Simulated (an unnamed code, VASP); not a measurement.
# LaTlS2 at 2 levels of theory: results, times and hardware

The system is a crystal of composition LaTlS2. A relaxation of cell and atoms at the r²SCAN+rVV10 level (8 atoms, 6×6×6 k mesh) took 93 s in the unnamed code, on 4 threads of an Arm Neoverse V1.

Starting cell: 8 atoms, space group I4_1/amd, edges of 7.489 Å, angles of 133.3°, 133.3° and 68.2°, 27.30 Å³ per atom. Relaxation of cell and atoms, computed with the unnamed code. Further output: fields on a grid. Settings: plane waves to 500 eV with PAW; a 6×6×6 k mesh; no spin polarisation. r²SCAN+rVV10 took 93 s on 4 threads of an Arm Neoverse V1. Result: relaxed volume 28.09 Å³/atom, gap 1.05 eV.

The cell is the same as at the start above. Single point with forces and stress, computed with VASP 6.6.1. Settings: plane waves to 520 eV with PAW (La, S, Tl_d); a 6×6×6 k mesh; no spin polarisation; PBEsol. Result: gap 0.72 eV, pressure 0.0 GPa.

The r²SCAN+rVV10 run was launched with `dft run input.yaml --threads 4 --pin off --max-ram 4608MiB --backend cpu --events-out ev --progress --plain --runs-dir out`.

Times are wall-clock times, each measured once on a host shared with other jobs, which makes it rough. The unnamed code was a development build of December 2026, and later builds may differ in speed. Gaps are read on the k mesh, which can miss the band edges. Results belong to these settings; their convergence is not shown here.
